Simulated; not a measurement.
# CuN2H6Cl2: results and run times by method

CuN2H6Cl2 has 11 atoms, and is taken here with a charge of −1 and with spin multiplicity 3, which need not be its ground state. A run at the B2PLYP/def2-TZVPD level (268 basis functions) finished in 30 s, on 4 threads of an Arm Neoverse V2, building on an earlier run. Every run below took under a minute.

Neighbour distances: Cu–Cl 2.23 Å, Cu–N 2.08 Å, N–H 1.02 to 1.03 Å. Single points, run with an electronic-structure code. Settings: def2-TZVPD (268 functions); unrestricted; no search from other starts. Each one ran with 4 threads of an Arm Neoverse V2.
- PBE-D4 (started from an earlier run): 9.0 s; energy −2673.49859 hartree
- PBE0-D4: 23 s; energy −2673.57102 hartree
- B2PLYP (21 frozen orbitals; started from an earlier run): 30 s; energy −2673.56766 hartree

No ratio to PBE-D4 is drawn for PBE0-D4 or B2PLYP, because of different settings or a start from an earlier run. The highest filled level lies above zero in at least one run, where the extra charge is then held only by the finite basis.

The B2PLYP run was launched with `dft run in.yaml --threads 4 --pin off --events-out ev --progress --plain --max-ram 4787MiB`.

Each time is the wall time of a single run on a shared host, where other jobs can slow it. The program was a development build of December 2026, and later builds may differ in speed. The results hold for the settings shown, and need not be converged.
